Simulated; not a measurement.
Timings for CH4OSSi: PBE, CCSD(T) and more

CH4OSSi has 8 atoms, and is taken here as neutral and with spin multiplicity 1. A run at the CCSD(T)/def2-TZVPP level (202 basis functions) took 6.0 s, on 8 threads of an AMD EPYC 9R45 (Zen 5). Every run below took under a minute.

Neighbour distances include: C–S 1.73 Å, Si–C 1.79 Å, C–O 1.34 Å, S–H 1.35 Å. The geometry need not be a minimum. Single points, computed with an electronic-structure code. Hardware for each run: 8 threads of an AMD EPYC 9R45 (Zen 5).

Method     Basis                       Energy (hartree)  Correlation energy (hartree)  HOMO–LUMO gap (eV)  Wall time  Notes
BLYP-D4    def2-TZVPP (202 functions)  −803.40817        –                             –                   0.35 s
PBE-D4     def2-TZVPP (202 functions)  −802.98301        –                             –                   0.35 s
B97M-V     def2-TZVPP (202 functions)  −803.22431        –                             –                   1.0 s
r²SCAN-D4  def2-TZVPP (202 functions)  −803.31014        –                             –                   0.60 s
B3LYP-D4   def2-TZVPP (202 functions)  −803.47210        –                             –                   0.40 s
PBE0-D4    def2-TZVPP (202 functions)  −803.03568        –                             3.92                0.45 s
ωB97M-V    def2-TZVPP (202 functions)  −803.32895        –                             –                   1.0 s
B2PLYP     def2-TZVPP (202 functions)  −803.08527        –                             –                   0.75 s     12 frozen orbitals
MP2        def2-QZVPP (374 functions)  −802.28761        −0.76067                      –                   2.6 s      12 frozen orbitals
RPA@PBE    def2-TZVPP (202 functions)  −802.61716        −1.17246                      –                   0.75 s     12 frozen orbitals
CCSD(T)    def2-TZVPP (202 functions)  −802.28211        −0.78062                      –                   6.0 s      12 frozen orbitals

At the same numerical settings on the same kind of machine, ωB97M-V/def2-TZVPP took about as long as B97M-V/def2-TZVPP, and CCSD(T)/def2-TZVPP about 6.0 times as long. No ratio to B97M-V/def2-TZVPP is drawn for the other higher levels, because of different settings or a very short run.

Neighbour distances at the start include: C–S 1.78 Å, Si–C 1.77 Å, C–O 1.39 Å, S–H 1.33 Å. Geometry optimisations, computed with an electronic-structure code. Settings: def2-SVP (84 functions).

Method     Energy (hartree)  Dipole (D)  Wall time  Hardware
r²SCAN-D4  −802.93465        2.11        32 s       2 threads, Intel Xeon Platinum 8488C (Sapphire Rapids)
PBE0       −802.65405        2.00        44 s       1 thread, Arm Neoverse V2

No ratio is drawn from the two times, since the runs differ in hardware and settings.

The CCSD(T)/def2-TZVPP run was launched with:
    dft run in.yaml --threads 8 --pin off --events-out ev --progress --plain --max-ram 19148MiB

Each time is the wall time of a single run on a shared host, where other jobs can slow it. The times of the program are those of a development build of December 2026. Unless noted, its times include a search for a lower state from other starts. The results hold for the settings shown, and need not be converged.
